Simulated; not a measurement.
# What PBE and r²SCAN cost for ZrPt

The system is a crystal of composition ZrPt. A relaxation of cell and atoms at the r²SCAN level (2 atoms, 6×6×6 k mesh) took 17 s, on 1 thread of a virtual AMD Turin (Zen 5). Every run below took under a minute.

Starting cell: 2 atoms, space group F-43m, edges of 3.854 Å, angles of 60°, 20.23 Å³ per atom. Relaxations of cell and atoms, computed with an electronic-structure code. Settings: a 6×6×6 k mesh; no spin polarisation.
- PBE (plane waves to 420 eV with PAW): 9.8 s on 1 thread of an Intel Xeon 6975P-C (Granite Rapids); relaxed volume 27.32 Å³/atom, no gap
- r²SCAN (plane waves to 500 eV with PAW): 17 s on 1 thread of a virtual AMD Turin (Zen 5); relaxed volume 26.88 Å³/atom, no gap

No cost ratio is given, since the runs differ in hardware and settings.

The r²SCAN run was launched with `dft run input.yaml --threads 1 --pin off --max-ram 3072MiB --backend cpu --events-out ev --progress --plain --runs-dir out`.

Each time is the wall time of a single run on a shared host, where other jobs can slow it. The times of the program are those of a development build of December 2026. The results hold for the settings shown, and need not be converged.
